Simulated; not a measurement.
# ZrPb3O4: results and run times by method

The system is a crystal of composition ZrPb3O4. A run at the r²SCAN level (8 atoms, 8×8×4 k mesh) needed 50 s, on 1 thread of an Intel Xeon Platinum 8488C (Sapphire Rapids). Every run below took under a minute.

Cell: 8 atoms, space group P4/mmm, edges of 3.745, 3.745 and 11.242 Å, angles of 90°, 19.71 Å³ per atom. Single points with forces and stress, computed with an electronic-structure code. Settings: no spin polarisation. Each one ran with 1 thread of an Intel Xeon Platinum 8488C (Sapphire Rapids).

| Method | Basis | k mesh | Gap (eV) | Pressure (GPa) | Largest force (eV/Å) | Wall time |
| --- | --- | --- | --- | --- | --- | --- |
| PBE | PAW, 420 eV | 6×6×2 | none | 0.1 | 0.010 | 8.5 s |
| r²SCAN | PAW, 500 eV | 8×8×4 | none | −2.8 | 0.542 | 50 s |

No ratio is drawn from the two times, since the runs differ in settings.

The r²SCAN run was launched with `dft run input.yaml --threads 1 --pin off --max-ram 2560MiB --backend cpu --events-out ev --progress --plain --runs-dir out`.

Times are wall-clock times, each measured once on a shared host, where other jobs can slow it. The program was a development build of December 2026, and later builds may differ in speed. Results belong to these settings; their convergence is not shown here.
